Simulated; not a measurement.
# How long does r²SCAN take for LiTa2S4?

The system is a crystal of composition LiTa2S4. A run at the r²SCAN level (7 atoms, 9×9×2 k mesh) needed 62 s, on 2 threads of an Arm Neoverse N1.

Cell: 7 atoms, space group P-3m1, edges of 3.360, 3.360 and 12.893 Å, angles of 90°, 90° and 120°, 18.01 Å³ per atom. Single points with forces and stress, computed with an electronic-structure code. Settings: no spin polarisation.
- PBE-D3(BJ) (plane waves to 420 eV with PAW; 6×6×2 mesh): 2.2 s on 2 threads of an Arm Neoverse V1; no gap, pressure −3.8 GPa, largest force 0.156 eV/Å
- r²SCAN (plane waves to 500 eV with PAW; 9×9×2 mesh; also Bader charges and fields on a grid): 62 s on 2 threads of an Arm Neoverse N1; no gap, pressure −1.5 GPa, largest force 0.275 eV/Å

No cost ratio is given, since the runs differ in hardware and settings.

The r²SCAN run was launched with `dft run input.yaml --threads 2 --pin off --max-ram 4096MiB --backend cpu --events-out ev --progress --plain --runs-dir out`.

Each time is the wall time of a single run on a shared host, where other jobs can slow it. The times of the program are those of a development build of December 2026. Results belong to these settings; their convergence is not shown here.
